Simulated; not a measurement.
What PBE and CCSD(T) cost for C6H16GeO4

C6H16GeO4 has 27 atoms, and is taken here as neutral and with spin multiplicity 1. A run at the CCSD(T)/def2-TZVP level (435 basis functions) needed 83 s, on one NVIDIA H100 GPU and 4 threads of an AMD EPYC 7R13 (Zen 3). Every run below took under five minutes.

Neighbour distances include: Ge–O 1.75 to 1.76 Å, C–O 1.42 Å, C–C 1.51 Å, O–H 0.96 Å. Single points, computed with an electronic-structure code. Each one ran with one NVIDIA H100 GPU and 4 threads of an AMD EPYC 7R13 (Zen 3).

Method     Basis                      Energy (hartree)  Dipole (D)  Wall time  Notes
LDA        def2-TZVPP                 −2608.94091       0.77        2.2 s      also forces
PBE-D4     def2-TZVPP                 −2615.53914       0.70        3.0 s      also forces
B97M-V     def2-TZVPP                 −2616.01736       0.70        5.3 s      also forces
r²SCAN-D4  def2-TZVPP                 −2616.19400       0.76        3.9 s      also forces
B3LYP-D4   def2-TZVPP                 −2616.58236       0.78        3.4 s      also forces
PBE0-D4    def2-TZVPP                 −2615.63134       0.77        3.4 s      also forces
ωB97M-V    def2-TZVPP                 −2616.15426       0.78        5.8 s      also forces
PBE-QIDH   def2-TZVPP                 −2615.22243       –           4.4 s
MP2        def2-TZVPP                 −2613.91541       –           3.1 s
CCSD(T)    def2-TZVP (435 functions)  −2614.02507       –           83 s

No ratio to PBE-D4/def2-TZVPP is drawn for the higher levels, because of different settings or a GPU on a shared host.

Times are wall-clock times, each measured once on a shared host, where other jobs can slow it. Other jobs may have used the GPU too. The times of the program are those of a development build of December 2026. Unless noted, its times include a search for a lower state from other starts. The results hold for the settings shown, and need not be converged.
